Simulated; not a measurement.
# CH7OSbSi at 8 levels of theory: results, times and hardware

CH7OSbSi (SMILES C[SiH](O)[SbH2]) has 11 atoms, and is taken here as neutral and with spin multiplicity 1. A run at the CCSD(T)/def2-TZVPP level (252 basis functions) needed 4.1 min, on 4 threads of an Arm Neoverse V1. Every run below took under five minutes.

Neighbour distances include: Si–Sb 2.57 Å, Si–O 1.66 Å, Si–C 1.87 Å, Sb–H 1.71 Å. Single points, computed with an electronic-structure code. Settings: core potential. Each one ran with 4 threads of an Arm Neoverse V1.

| Method | Basis | Energy (hartree) | Correlation energy (hartree) | HOMO–LUMO gap (eV) | Dipole (D) | Wall time | Notes |
| --- | --- | --- | --- | --- | --- | --- | --- |
| PBE-D4 | def2-TZVPP (252 functions) | −647.10969 | – | 4.90 | 1.87 | 2.9 s | also forces |
| r²SCAN-D4 | def2-TZVPP (252 functions) | −647.40824 | – | 5.39 | 1.99 | 6.0 s | also forces |
| B3LYP-D4 | def2-TZVPP (252 functions) | −647.52684 | – | 6.25 | 1.88 | 5.5 s | also forces |
| PBE0-D4 | def2-TZVPP (252 functions) | −647.16021 | – | 6.66 | – | 3.5 s |  |
| ωB97X-V | def2-TZVPP (252 functions) | −647.29909 | – | 10.70 | – | 9.5 s |  |
| B2PLYP | def2-TZVPP (252 functions) | −646.97932 | – | – | – | 7.0 s | 11 frozen orbitals |
| MP2 | def2-QZVPP (476 functions) | −646.31423 | −1.18311 | – | – | 24 s | 11 frozen orbitals |
| CCSD(T) | def2-TZVPP (252 functions) | −646.07943 | −0.96496 | – | – | 4.1 min | 11 frozen orbitals |

At the same numerical settings on the same kind of machine, r²SCAN-D4/def2-TZVPP took about 2.1 times as long as PBE-D4/def2-TZVPP, and B3LYP-D4/def2-TZVPP about 1.9 times. No ratio to PBE-D4/def2-TZVPP is drawn for the other higher levels, since the runs differ in settings.

The CCSD(T)/def2-TZVPP run was launched with `dft run in.yaml --threads 4 --pin off --events-out ev --progress --plain --max-ram 10444MiB`.

Each time is the wall time of a single run on a host shared with other jobs, which makes it rough. The times of the program are those of a development build of December 2026. Unless noted, its times include a search for a lower state from other starts. The results hold for the settings shown, and need not be converged.
